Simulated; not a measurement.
# Timings for C6H6B2: r²SCAN, CCSD(T) and more

C6H6B2 (SMILES BC1=CC=C(C#C)B1) has 14 atoms, and is taken here as neutral and with spin multiplicity 1. A run at the CCSD(T)/def2-SVP level (142 basis functions) finished in 19 s, on 2 threads of an Intel Xeon 6975P-C (Granite Rapids). Every run below took under a minute.

Neighbour distances: C–C 1.22 to 1.48 Å, B–C 1.53 to 1.61 Å, C–H 1.07 to 1.10 Å, B–H 1.20 to 1.21 Å. Single points, computed with an electronic-structure code. Each one ran with 2 threads of an Intel Xeon 6975P-C (Granite Rapids).
- MP2 (def2-TZVPP, 332 functions; 8 frozen orbitals): 14 s; energy −281.14172 hartree, correlation energy −1.10046 hartree
- CCSD(T) (def2-SVP, 142 functions; 8 frozen orbitals): 19 s; energy −280.74902 hartree, correlation energy −1.01286 hartree

No ratio is drawn from the two times, since the runs differ in settings.

Another geometry was used too. Neighbour distances: C–C 1.21 to 1.46 Å, B–C 1.53 to 1.60 Å, C–H 1.05 to 1.08 Å, B–H 1.16 to 1.17 Å. Single point, computed with an electronic-structure code. Settings: def2-SVP (142 functions); no search from other starts. r²SCAN-D4 took 1.9 s on 2 threads of an Intel Xeon 6975P-C (Granite Rapids). Result: energy −281.41247 hartree, HOMO–LUMO gap 1.61 eV.

The CCSD(T)/def2-SVP run was launched with `dft run input.yaml --threads 2 --pin off --max-ram 5220MiB --events-out events.jsonl --progress --plain --runs-dir runs`.

Each time is the wall time of a single run on a host shared with other jobs, which makes it rough. The times of the program are those of a development build of December 2026. Unless noted, its times include a search for a lower state from other starts. Results belong to these settings; their convergence is not shown here.
